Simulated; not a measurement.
# In2SbN3: results and run times by method

The system is a crystal of composition In2SbN3. A run at the r²SCAN level (6 atoms, 4×8×8 k mesh) took 68 s, on 1 thread of an Arm Neoverse V2. Every run below took under five minutes.

Starting cell: 6 atoms, space group Amm2, edges of 12.259, 3.651 and 3.651 Å, angles of 85.5°, 90° and 90°, 27.15 Å³ per atom. Relaxation of cell and atoms, run with an electronic-structure code. Settings: plane waves to 420 eV with PAW; a 2×6×6 k mesh; no spin polarisation. PBE took 58 s on 1 thread of an Arm Neoverse V2. Result: relaxed volume 26.47 Å³/atom, no gap.

Another cell: 6 atoms, space group Amm2, edges of 12.912, 3.593 and 3.593 Å, angles of 86.5°, 90° and 90°, 27.72 Å³ per atom. Single point with forces and stress, computed with an electronic-structure code. Settings: plane waves to 500 eV with PAW; a 4×8×8 k mesh; no spin polarisation. r²SCAN took 68 s on 1 thread of an Arm Neoverse V2. Result: no gap, pressure −1.5 GPa, largest force 1.243 eV/Å.

The forces show that the atoms are well away from equilibrium.

The r²SCAN run was launched with `dft run input.yaml --threads 1 --pin off --max-ram 2560MiB --backend cpu --events-out ev --progress --plain --runs-dir out`.

Each time is the wall time of a single run on a host shared with other jobs, which makes it rough. The times of the program are those of a development build of December 2026. Results belong to these settings; their convergence is not shown here.
